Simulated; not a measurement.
# B3OCl: results and run times by method

B3OCl (SMILES [B]=[O+]B=BCl) has 5 atoms, and is taken here with a charge of +1 and with spin multiplicity 2. A run at the r²SCAN-D4/def2-SVP level (74 basis functions) needed 22 s, on 1 thread of an Intel Xeon at 2.5 GHz (Skylake/Cascade Lake). Every run below took under a minute.

Neighbour distances: B–Cl 1.59 Å, B–O 1.24 to 1.28 Å, B–B 1.51 Å. Single points, computed with an electronic-structure code. Settings: unrestricted. Hardware for each run: 1 thread of an Intel Xeon at 2.5 GHz (Skylake/Cascade Lake).
- r²SCAN-D4 (def2-SVP, 74 functions; no search from other starts): 22 s; energy −609.21043 hartree
- HF (STO-3G, 29 functions): 18 s; energy −601.23230 hartree

No cost ratio is given, since the runs differ in settings. ⟨S²⟩ of the unrestricted determinant reaches 1.26, against 0.75 for a pure spin state. A busy host probably lengthened the runs of r²SCAN-D4/def2-SVP and HF/STO-3G.

The r²SCAN-D4/def2-SVP run was launched with `dft run input.yaml --threads 1 --pin off --max-ram 2610MiB --events-out events.jsonl --progress --plain --runs-dir runs`.

Each time is the wall time of a single run on a shared host, where other jobs can slow it. The program was a development build of December 2026, and later builds may differ in speed. Unless noted, its times include a search for a lower state from other starts. Results belong to these settings; their convergence is not shown here.
